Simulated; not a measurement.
# The cost of calculations on Si63C64H

The system is a supercell of composition Si63C64H. A run at the HSE06 level (128 atoms, 1×1×1 shifted k mesh) took 75 s, on one NVIDIA H100 GPU and 4 threads of an AMD EPYC 7R13 (Zen 3), building on an earlier run. Every run below took under five minutes.

Cell: 128 atoms, edges of 12.388 Å, angles of 60°, 10.50 Å³ per atom. Single points with forces, computed with an electronic-structure code. Settings: spin-polarised; total moment held. Hardware for each run: one NVIDIA H100 GPU and 4 threads of an AMD EPYC 7R13 (Zen 3).
- PBE (plane waves to 420 eV with PAW (an earlier set); 2×2×2 shifted mesh; started from an earlier run; also populations, field gradients and analysis of states): 29 s; gap 0.53 eV, largest force 0.126 eV/Å, net moment 1.00 μB
- r²SCAN (plane waves to 500 eV with PAW (an earlier set); 2×2×2 shifted mesh): 11 s; gap 1.17 eV, largest force 0.255 eV/Å, net moment 1.00 μB
- HSE06 (plane waves to 420 eV with PAW (an earlier set); 1×1×1 shifted mesh; started from an earlier run; also populations, field gradients and analysis of states): 75 s; largest force 0.295 eV/Å

No ratio to PBE is drawn for r²SCAN or HSE06, since the runs differ in settings. At one k point in this cell, the results of HSE06 may be off.

Each time is the wall time of a single run on a shared host, where other jobs can slow it. Other jobs may have used the GPU too. The program was a development build of December 2026, and later builds may differ in speed. With spin, its times can include a search for a lower state. Gaps lie between the cell's highest filled and lowest empty level on the k mesh. The results hold for the settings shown, and need not be converged.
